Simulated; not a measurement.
# C2H5Si: results and run times by method

C2H5Si has 8 atoms, and is taken here as neutral and with spin multiplicity 2. A run at the CCSD(T)/def2-TZVPP level (174 basis functions) needed 28 s, on 2 threads of an AMD EPYC 9R45 (Zen 5). Every run below took under a minute.

Neighbour distances: Si–C 1.79 to 1.87 Å, C–C 1.49 Å, Si–H 1.48 Å, C–H 1.08 to 1.09 Å. Single points, run with an electronic-structure code. Settings: def2-TZVPP (174 functions); unrestricted. Each run used 2 threads of an AMD EPYC 9R45 (Zen 5).

| Method | Energy (hartree) | Correlation energy (hartree) | Wall time | Notes |
| --- | --- | --- | --- | --- |
| PBE-D4 | −368.37788 | – | 1.0 s |  |
| r²SCAN-D4 | −368.56393 | – | 2.0 s |  |
| B3LYP-D4 | −368.66895 | – | 1.4 s |  |
| PBE0-D4 | −368.41917 | – | 1.4 s |  |
| ωB97M-V | −368.56445 | – | 3.9 s |  |
| CCSD(T) | −368.00565 | −0.49026 | 28 s | 7 frozen orbitals |

No ratio to PBE-D4 is drawn for the higher levels, because of different settings or searches for a lower state.

Another geometry was used too. Neighbour distances: Si–C 1.81 to 1.88 Å, C–C 1.49 Å, Si–H 1.49 Å, C–H 1.09 to 1.10 Å. Single points, computed with an electronic-structure code. Settings: def2-SVP (71 functions); unrestricted. Hardware for each run: 1 thread of an Intel Xeon Platinum 8375C (Ice Lake).

| Method | Energy (hartree) | Correlation energy (hartree) | Wall time | Notes |
| --- | --- | --- | --- | --- |
| PBE | −368.18241 | – | 1.5 s |  |
| HF | −367.32424 | – | 1.1 s |  |
| MP2 | −367.67369 | −0.34945 | 1.1 s | 7 frozen orbitals |

No ratio to PBE is drawn for MP2, because of searches for a lower state.

The CCSD(T)/def2-TZVPP run was launched with `dft run in.yaml --threads 2 --pin off --events-out ev --progress --plain --max-ram 4352MiB`.

Each time is the wall time of a single run on a shared host, where other jobs can slow it. The program was a development build of December 2026, and later builds may differ in speed. Unless noted, its times include a search for a lower state from other starts. The results hold for the settings shown, and need not be converged.
